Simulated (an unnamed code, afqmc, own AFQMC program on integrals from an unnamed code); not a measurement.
What PBE and CCSDT(Q) cost for LiSe

LiSe has 2 atoms, and is taken here with a charge of +1 and with spin multiplicity 3, which need not be its ground state. A run at the CCSDT(Q)/cc-pVTZ level (73 basis functions) needed 28 s in the unnamed code, on 1 thread of an Arm Neoverse V2.

Neighbour distances: Li–Se 2.57 Å. Single points, run with the unnamed code.

Method         Basis                       Energy (hartree)  Correlation energy (hartree)  Wall time  Hardware                                        Notes
PBE            cc-pVTZ (73 functions)      −2408.45981       –                             4.8 s      1 thread, Arm Neoverse V2                       unrestricted
r²SCAN         cc-pVTZ (73 functions)      −2408.83213       –                             13 s       1 thread, Arm Neoverse V2                       unrestricted; also forces
HF             cc-pVTZ (73 functions)      −2407.14008       –                             1.8 s      1 thread, Arm Neoverse V2                       unrestricted
B3LYP          cc-pVTZ (73 functions)      −2408.88986       –                             2.9 s      1 thread, Arm Neoverse V2                       unrestricted
HSE06          cc-pVTZ (73 functions)      −2408.54827       –                             2.7 s      1 thread, Arm Neoverse V2                       unrestricted
r²SCANh        cc-pVTZ (73 functions)      −2408.83061       –                             5.5 s      1 thread, Arm Neoverse V2                       unrestricted
B2PLYP         cc-pVTZ (73 functions)      −2408.42445       –                             4.7 s      1 thread, Arm Neoverse V2                       15 frozen orbitals; unrestricted
MP2            pcseg-2 (58 functions)      −2407.20942       −0.09868                      2.1 s      1 thread, Arm Neoverse V2                       15 frozen orbitals; unrestricted; also forces
RPA@PBE        cc-pVTZ (73 functions)      −2407.32598       −0.20086                      7.5 s      1 thread, Arm Neoverse V2                       15 frozen orbitals; unrestricted
MRCISD+Q(6,5)  STO-3G (23 functions)       −2380.76037       –                             0.48 s     1 thread, Arm Neoverse V2                       frozen core; restricted open-shell
CCSD(T)        cc-pVTZ (73 functions)      −2407.26260       −0.12250                      7.5 s      1 thread, Arm Neoverse V2                       15 frozen orbitals; unrestricted; also forces
CCSD(T)        def2-QZVPP (124 functions)  −2407.27457       −0.13190                      17 s       1 thread, Intel Xeon Platinum 8375C (Ice Lake)  15 frozen orbitals; unrestricted
CCSDT(Q)       cc-pVTZ (73 functions)      −2407.26334       −0.12324                      28 s       1 thread, Arm Neoverse V2                       15 frozen orbitals; unrestricted
full CI        cc-pVDZ (41 functions)      −2407.15466       –                             11 s       1 thread, Arm Neoverse V2                       15 frozen orbitals; restricted open-shell

No ratio to PBE/cc-pVTZ is drawn for the higher levels, because of different hardware or settings or searches for a lower state. CCSDT(Q)/cc-pVTZ lies 0.74 millihartree below CCSD(T)/cc-pVTZ.

The geometry is the same as above. Single point, computed with afqmc (an in-house AFQMC program). Settings: cc-pVDZ (41 functions); unrestricted; 6 correlated electrons; integrals made beforehand; AFQMC/HF (phaseless, with the HF trial state; statistical error 0.66 millihartree). Result: energy −2407.15347 hartree.

The CCSDT(Q)/cc-pVTZ run was launched with:
    dft run in.yaml --threads 1 --pin off --events-out ev --progress --plain --max-ram 2393MiB

Each time is the wall time of a single run on a shared host, where other jobs can slow it. The unnamed code was a development build of December 2026, and later builds may differ in speed. Unless noted, its times include a search for a lower state from other starts. The results hold for the settings shown, and need not be converged.
